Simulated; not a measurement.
# What PBEsol and HSE06 cost for C

The system is a periodic cell of composition C. A run at the HSE06 level (512 atoms, 1×1×1 shifted k mesh) finished in 16 min, on one NVIDIA GB300 GPU and 8 threads of an Arm Neoverse V2.

Cell: 512 atoms, space group Fd-3m, edges of 14.215 Å, angles of 90°, 5.61 Å³ per atom. Single points with forces, populations and analysis of states, computed with an electronic-structure code. Settings: a 1×1×1 shifted k mesh; no spin polarisation; symmetry off. Hardware for each run: one NVIDIA GB300 GPU and 8 threads of an Arm Neoverse V2.

| Method | Basis | Gap (eV) | Wall time | Notes |
| --- | --- | --- | --- | --- |
| PBEsol | PAW, 420 eV | 4.54 | 2.3 min | also stress |
| r²SCAN | PAW, 500 eV | 4.90 | 3.0 min |  |
| HSE06 | PAW, 420 eV | 5.85 | 16 min |  |

No ratio to PBEsol is drawn for r²SCAN or HSE06, since the runs differ in settings. The gap is 1.31 eV wider with HSE06 than with PBEsol.

The HSE06 run was launched with `dft run in.yaml --threads 8 --pin off --max-ram 118750MiB --runs-dir r --events-out ev --progress --plain --backend cuda --devices 0,`.

Times are wall-clock times, each measured once on a shared host, where other jobs can slow it. Other jobs may have used the GPU too. The times of the program are those of a development build of December 2026. Gaps are read on the k mesh, which can miss the band edges. The results hold for the settings shown, and need not be converged.
